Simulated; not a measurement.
# The cost of calculations on Co16C

The system is a supercell of composition Co16C. A run at the r²SCAN level (17 atoms, 4×4×2 k mesh) took 1.9 min, on one NVIDIA H100 GPU and 2 threads of an AMD EPYC 7R13 (Zen 3). Every run below took under five minutes.

Cell: 17 atoms, edges of 4.985, 4.985 and 8.065 Å, angles of 90°, 90° and 120°, 10.21 Å³ per atom. Single points with forces, run with an electronic-structure code. Settings: spin-polarised. Each run used one NVIDIA H100 GPU and 2 threads of an AMD EPYC 7R13 (Zen 3).
- PBE (plane waves to 420 eV with PAW (an earlier set); 8×8×4 mesh): 2.0 min; no gap, largest force 0.073 eV/Å, net moment 23.08 μB
- r²SCAN (plane waves to 500 eV with PAW (an earlier set); 4×4×2 mesh): 1.9 min; no gap, largest force 0.155 eV/Å, net moment 25.93 μB

No cost ratio is given, since the runs differ in settings.

Times are wall-clock times, each measured once on a host shared with other jobs, which makes it rough. Other jobs may have used the GPU too. The times of the program are those of a development build of December 2026. With spin, its times can include a search for a lower state. Some runs may not have reached the lowest state. Results belong to these settings; their convergence is not shown here.
